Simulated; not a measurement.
# Timings for C4H5FO3: r²SCAN, CCSD(T) and more

C4H5FO3 (SMILES CC(O)=C(F)OC=O) has 13 atoms, and is taken here as neutral and with spin multiplicity 1. A run at the CCSD(T)/def2-SVP level (137 basis functions) finished in 2.3 min, on 2 threads of an AMD EPYC (Zen 3).

Neighbour distances include: C–F 1.33 Å, C–O 1.20 to 1.38 Å, C–C 1.34 to 1.49 Å, O–H 0.98 Å. Single points, computed with an electronic-structure code. Each one ran with 2 threads of an AMD EPYC (Zen 3).

| Method | Basis | Energy (hartree) | Correlation energy (hartree) | Wall time | Notes |
| --- | --- | --- | --- | --- | --- |
| MP2 | def2-TZVPP (318 functions) | −480.16271 | −1.58608 | 33 s | 8 frozen orbitals |
| CCSD(T) | def2-SVP (137 functions) | −479.34036 | −1.33652 | 2.3 min | 8 frozen orbitals |

No ratio is drawn from the two times, since the runs differ in settings.

Another geometry was used too. Neighbour distances include: C–F 1.35 Å, C–O 1.19 to 1.38 Å, C–C 1.33 to 1.49 Å, O–H 0.96 Å. Single point, run with an electronic-structure code. Settings: def2-SVP (137 functions); no search from other starts. r²SCAN-D4 took 6.9 s on 2 threads of an AMD EPYC (Zen 3). Result: energy −480.31079 hartree, HOMO–LUMO gap 4.43 eV.

The CCSD(T)/def2-SVP run was launched with `dft run input.yaml --threads 2 --pin off --max-ram 5220MiB --events-out events.jsonl --progress --plain --runs-dir runs`.

Times are wall-clock times, each measured once on a shared host, where other jobs can slow it. The program was a development build of December 2026, and later builds may differ in speed. Unless noted, its times include a search for a lower state from other starts. The results hold for the settings shown, and need not be converged.
